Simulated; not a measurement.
# How long does PBE0 take for AlHOClF2?

AlHOClF2 has 6 atoms, and is taken here as neutral and with spin multiplicity 2. A geometry optimisation at the PBE0/6-31G* level (85 basis functions) needed 2.5 min, on 2 threads of an Arm Neoverse V2. Every run below took under five minutes.

Neighbour distances at the start: O–Cl 1.65 Å, Al–F 1.65 Å, O–H 0.97 Å. No bond of normal length joins AlF2 and HOCl, which come within 3.43 Å. Geometry optimisation, computed with an electronic-structure code. Settings: 6-31G* (85 functions); unrestricted. PBE0 took 2.5 min on 2 threads of an Arm Neoverse V2. Result: energy −977.68414 hartree, dipole 1.69 D.

Neighbour distances at the start: O–Cl 1.65 Å, Al–F 1.68 to 1.69 Å, O–H 0.98 Å. No bond of normal length joins AlF2 and HOCl, which come within 3.42 Å. Geometry optimisation, run with an electronic-structure code. Settings: def2-SVP (83 functions); unrestricted. PBE-D4 took 37 s on 2 threads of an Intel Xeon Platinum 8488C (Sapphire Rapids). Result: energy −977.29456 hartree, dipole 2.89 D.

The PBE0/6-31G* run was launched with `dft run input.yaml --threads 2 --pin off --max-ram 3072MiB --backend cpu --events-out ev --progress --plain --runs-dir out`.

Times are wall-clock times, each measured once on a shared host, where other jobs can slow it. The program was a development build of December 2026, and later builds may differ in speed. Unless noted, its times include a search for a lower state from other starts. The results hold for the settings shown, and need not be converged.
